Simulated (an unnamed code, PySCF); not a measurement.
# The cost of calculations on BSiH4OF

BSiH4OF (SMILES O[SiH2]BF) has 8 atoms, and is taken here as neutral and with spin multiplicity 1. A run at the CCSD(T)/def2-TZVPP level (191 basis functions) took 18 s in the unnamed code, on 2 threads of an Intel Xeon 6975P-C (Granite Rapids). Every run below took under a minute.

Neighbour distances include: Si–O 1.65 Å, B–Si 2.03 Å, B–F 1.32 Å, Si–H 1.49 Å. Single points, run with the unnamed code. Settings: def2-TZVPP (191 functions). Hardware for each run: 2 threads of an Intel Xeon 6975P-C (Granite Rapids).

| Method | Energy (hartree) | Correlation energy (hartree) | HOMO–LUMO gap (eV) | Wall time | Notes |
| --- | --- | --- | --- | --- | --- |
| PBE-D4 | −491.61091 | – | – | 1.2 s |  |
| r²SCAN-D4 | −491.85828 | – | – | 1.9 s |  |
| B3LYP-D4 | −492.02099 | – | – | 1.5 s |  |
| PBE0-D4 | −491.64755 | – | 6.32 | 1.5 s |  |
| ωB97M-V | −491.89505 | – | – | 3.8 s |  |
| CCSD(T) | −491.19006 | −0.76217 | – | 18 s | 8 frozen orbitals |

On like hardware and at like settings, r²SCAN-D4 took about 1.5 times as long as PBE-D4, ωB97M-V about 3.2 times and CCSD(T) about 15 times.

Another geometry was used too. Neighbour distances include: Si–O 1.67 Å, B–Si 2.03 Å, B–F 1.36 Å, Si–H 1.50 to 1.51 Å. Single point, computed with PySCF 2.14.0. Settings: cc-pVDZ-F12 (165 functions); density fitting with aug-cc-pvtz-jkfit. MP2 (8 frozen orbitals) result: energy −491.06298 hartree, correlation energy −0.65204 hartree.

The CCSD(T)/def2-TZVPP run was launched with `dft run in.yaml --threads 2 --pin off --events-out ev --progress --plain --max-ram 4352MiB`.

Times are wall-clock times, each measured once on a shared host, where other jobs can slow it. The unnamed code was a development build of December 2026, and later builds may differ in speed. Unless noted, its times include a search for a lower state from other starts. Results belong to these settings; their convergence is not shown here.
